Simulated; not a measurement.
C3H2F3N at 3 levels of theory: results, times and hardware

C3H2F3N (SMILES FC(F)(F)C1C=N1) has 9 atoms, and is taken here as neutral and with spin multiplicity 1. A run at the CCSD(T)/def2-SVP level (108 basis functions) took 16 s, on 2 threads of an Intel Xeon Platinum 8259CL (Cascade Lake). Every run below took under a minute.

Neighbour distances: C–F 1.34 to 1.35 Å, C–N 1.25 to 1.52 Å, C–C 1.45 to 1.51 Å, C–H 1.09 to 1.10 Å. Single points, computed with an electronic-structure code. Each one ran with 2 threads of an Intel Xeon Platinum 8259CL (Cascade Lake).

Method   Basis                       Energy (hartree)  Correlation energy (hartree)  Wall time  Notes
MP2      def2-TZVPP (245 functions)  −469.06709        −1.40639                      8.4 s      7 frozen orbitals
CCSD(T)  def2-SVP (108 functions)    −468.24744        −1.15613                      16 s       7 frozen orbitals

No ratio is drawn from the two times, since the runs differ in settings.

Another geometry was used too. Neighbour distances: C–F 1.34 to 1.35 Å, C–N 1.25 to 1.49 Å, C–C 1.46 to 1.51 Å, C–H 1.06 to 1.08 Å. Single point, run with an electronic-structure code. Settings: def2-SVP (108 functions); no search from other starts. r²SCAN-D4 took 1.9 s on 2 threads of an Intel Xeon Platinum 8259CL (Cascade Lake). Result: energy −469.15387 hartree.

The CCSD(T)/def2-SVP run was launched with:
    dft run input.yaml --threads 2 --pin off --max-ram 4350MiB --events-out events.jsonl --progress --plain --runs-dir runs

Each time is the wall time of a single run on a shared host, where other jobs can slow it. The program was a development build of December 2026, and later builds may differ in speed. Unless noted, its times include a search for a lower state from other starts. The results hold for the settings shown, and need not be converged.
